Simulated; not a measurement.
CH5BNPZn: results and run times by method

CH5BNPZn (SMILES PB1C[N]1[ZnH]) has 10 atoms, and is taken here as neutral and with spin multiplicity 1. A run at the CCSD(T)/def2-TZVPP level (269 basis functions) finished in 3.8 min, on 4 threads of an Arm Neoverse V2. Every run below took under five minutes.

Neighbour distances include: Zn–N 1.82 Å, B–P 1.89 Å, C–N 1.50 Å, B–N 1.36 Å. Single points, computed with an electronic-structure code. Each one ran with 4 threads of an Arm Neoverse V2.

Method     Basis                       Energy (hartree)  Correlation energy (hartree)  HOMO–LUMO gap (eV)  Dipole (D)  Wall time  Notes
BLYP-D4    def2-TZVPP (269 functions)  −2241.55479       –                             4.28                –           2.6 s
revPBE-D4  def2-TZVPP (269 functions)  −2241.31089       –                             4.36                –           2.4 s
B97M-V     def2-TZVPP (269 functions)  −2241.06862       –                             4.76                –           12 s
r²SCAN-D4  def2-TZVPP (269 functions)  −2241.39378       –                             4.87                1.55        6.0 s      also forces
HSE06-D4   def2-TZVPP (269 functions)  −2240.96733       –                             5.50                –           4.1 s
PBE0-D4    def2-TZVPP (269 functions)  −2240.98349       –                             6.25                –           3.9 s
ωB97X-V    def2-TZVPP (269 functions)  −2241.24636       –                             10.30               –           9.5 s
B2PLYP     def2-TZVPP (269 functions)  −2240.99202       –                             –                   –           7.0 s      17 frozen orbitals
MP2        def2-QZVPP (491 functions)  −2239.75350       −1.21244                      –                   –           24 s       17 frozen orbitals
RPA@PBE    def2-TZVPP (269 functions)  −2240.09135       −1.69116                      –                   –           6.5 s      17 frozen orbitals
CCSD(T)    def2-TZVPP (269 functions)  −2239.65429       −1.16999                      –                   –           3.8 min    17 frozen orbitals

On like hardware and at like settings, B2PLYP/def2-TZVPP took about 2.7 times as long as BLYP-D4/def2-TZVPP, RPA@PBE/def2-TZVPP about 2.5 times and CCSD(T)/def2-TZVPP about 86 times. No ratio to BLYP-D4/def2-TZVPP is drawn for r²SCAN-D4/def2-TZVPP or MP2/def2-QZVPP, since the runs differ in settings.

The CCSD(T)/def2-TZVPP run was launched with:
    dft run in.yaml --threads 4 --pin off --events-out ev --progress --plain --max-ram 10444MiB

Times are wall-clock times, each measured once on a shared host, where other jobs can slow it. The times of the program are those of a development build of December 2026. Unless noted, its times include a search for a lower state from other starts. The results hold for the settings shown, and need not be converged.
